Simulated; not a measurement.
# What r²SCAN and CCSD(T) cost for C2H6MoS2

C2H6MoS2 has 11 atoms, and is taken here as neutral and with spin multiplicity 1. A run at the CCSD(T)/def2-SVP level (125 basis functions) took 42 s, on 2 threads of an Arm Neoverse V1.

Neighbour distances include: Mo–S 2.28 Å, Mo–C 2.11 Å, C–S 1.75 Å, C–C 1.50 Å. Single points, computed with an electronic-structure code. Settings: core potential. Each one ran with 2 threads of an Arm Neoverse V1.

| Method | Basis | Energy (hartree) | Correlation energy (hartree) | Wall time | Notes |
| --- | --- | --- | --- | --- | --- |
| MP2 | def2-TZVPP (286 functions) | −943.09974 | −1.32489 | 16 s | 12 frozen orbitals |
| CCSD(T) | def2-SVP (125 functions) | −942.43039 | −1.05241 | 42 s | 12 frozen orbitals |

No cost ratio is given, since the runs differ in settings.

Another geometry was used too. Neighbour distances include: Mo–S 2.34 Å, Mo–C 2.10 Å, C–S 1.76 Å, C–C 1.49 Å. Single point, run with an electronic-structure code. Settings: def2-SVP (125 functions); no search from other starts; core potential. r²SCAN-D4 took 4.2 s on 2 threads of an Arm Neoverse V1. Result: energy −943.98054 hartree, HOMO–LUMO gap 1.54 eV.

The CCSD(T)/def2-SVP run was launched with `dft run input.yaml --threads 2 --pin off --max-ram 5220MiB --events-out events.jsonl --progress --plain --runs-dir runs`.

Times are wall-clock times, each measured once on a host shared with other jobs, which makes it rough. The program was a development build of December 2026, and later builds may differ in speed. Unless noted, its times include a search for a lower state from other starts. Results belong to these settings; their convergence is not shown here.
